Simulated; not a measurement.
# C3H6OSeSi: results and run times by method

C3H6OSeSi (SMILES C=C1O[SiH2]C[Se]1) has 12 atoms, and is taken here as neutral and with spin multiplicity 1. A run at the CCSD(T)/def2-SVP level (136 basis functions) needed 20 s, on 4 threads of an Arm Neoverse V1. Every run below took under a minute.

Neighbour distances include: C–Se 1.96 to 1.97 Å, Si–O 1.71 Å, Si–C 1.89 Å, C–O 1.36 Å. Single points, run with an electronic-structure code. Each run used 4 threads of an Arm Neoverse V1.
- MP2 (def2-TZVPP, 298 functions; 18 frozen orbitals): 7.5 s; energy −2881.95004 hartree, correlation energy −1.11514 hartree
- CCSD(T) (def2-SVP, 136 functions; 18 frozen orbitals): 20 s; energy −2881.19605 hartree, correlation energy −0.99095 hartree

No cost ratio is given, since the runs differ in settings.

Another geometry was used too. Neighbour distances include: C–Se 1.93 to 1.97 Å, Si–O 1.63 Å, Si–C 1.91 Å, C–O 1.34 Å. Single point, computed with an electronic-structure code. Settings: def2-SVP (136 functions); no search from other starts. r²SCAN-D4 took 1.7 s on 4 threads of an Arm Neoverse V1. Result: energy −2883.53940 hartree.

The CCSD(T)/def2-SVP run was launched with `dft run input.yaml --threads 4 --pin off --max-ram 7830MiB --events-out events.jsonl --progress --plain --runs-dir runs`.

Each time is the wall time of a single run on a host shared with other jobs, which makes it rough. The times of the program are those of a development build of December 2026. Unless noted, its times include a search for a lower state from other starts. The results hold for the settings shown, and need not be converged.
